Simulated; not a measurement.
# Timings for LuYTl2: PBE and r²SCAN

The system is a crystal of composition LuYTl2. A relaxation of cell and atoms at the r²SCAN level (4 atoms, 12×12×12 k mesh) finished in 3.8 min, on 1 thread of an Arm Neoverse N1. Every run below took under five minutes.

Starting cell: 4 atoms, space group Fm-3m, edges of 5.295 Å, angles of 60°, 26.25 Å³ per atom. Relaxations of cell and atoms, run with an electronic-structure code. Settings: a 12×12×12 k mesh; no spin polarisation.

| Method | Basis | Relaxed volume (Å³/atom) | Gap (eV) | Wall time | Hardware |
| --- | --- | --- | --- | --- | --- |
| PBE | PAW, 420 eV | 26.93 | none | 87 s | 1 thread, Arm Neoverse V1 |
| r²SCAN | PAW, 500 eV | 26.32 | none | 3.8 min | 1 thread, Arm Neoverse N1 |

No cost ratio is given, since the runs differ in hardware and settings.

The r²SCAN run was launched with `dft run input.yaml --threads 1 --pin off --max-ram 2560MiB --backend cpu --events-out ev --progress --plain --runs-dir out`.

Times are wall-clock times, each measured once on a shared host, where other jobs can slow it. The program was a development build of December 2026, and later builds may differ in speed. The results hold for the settings shown, and need not be converged.
